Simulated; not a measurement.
# C6H6OSi: results and run times by method

C6H6OSi (SMILES C#CC1=C[SiH](O)C=C1) has 14 atoms, and is taken here as neutral and with spin multiplicity 1. A run at the CCSD(T)/def2-SVP level (146 basis functions) finished in 74 s, on 2 threads of an Arm Neoverse V1. Every run below took under five minutes.

Neighbour distances include: Si–O 1.68 Å, Si–C 1.89 Å, C–C 1.23 to 1.51 Å, Si–H 1.50 Å. Single points, computed with an electronic-structure code. Each one ran with 2 threads of an Arm Neoverse V1.
- MP2 (def2-TZVPP, 343 functions; 12 frozen orbitals): 27 s; energy −595.85630 hartree, correlation energy −1.28085 hartree
- CCSD(T) (def2-SVP, 146 functions; 12 frozen orbitals): 74 s; energy −595.25843 hartree, correlation energy −1.14070 hartree

No cost ratio is given, since the runs differ in settings.

Another geometry was used too. Neighbour distances include: Si–O 1.63 Å, Si–C 1.89 Å, C–C 1.20 to 1.47 Å, Si–H 1.45 Å. Single point, run with an electronic-structure code. Settings: def2-SVP (146 functions); no search from other starts. r²SCAN-D4 took 2.1 s on 4 threads of an Arm Neoverse V1. Result: energy −596.37747 hartree.

The CCSD(T)/def2-SVP run was launched with `dft run input.yaml --threads 2 --pin off --max-ram 5220MiB --events-out events.jsonl --progress --plain --runs-dir runs`.

Times are wall-clock times, each measured once on a shared host, where other jobs can slow it. The times of the program are those of a development build of December 2026. Unless noted, its times include a search for a lower state from other starts. The results hold for the settings shown, and need not be converged.
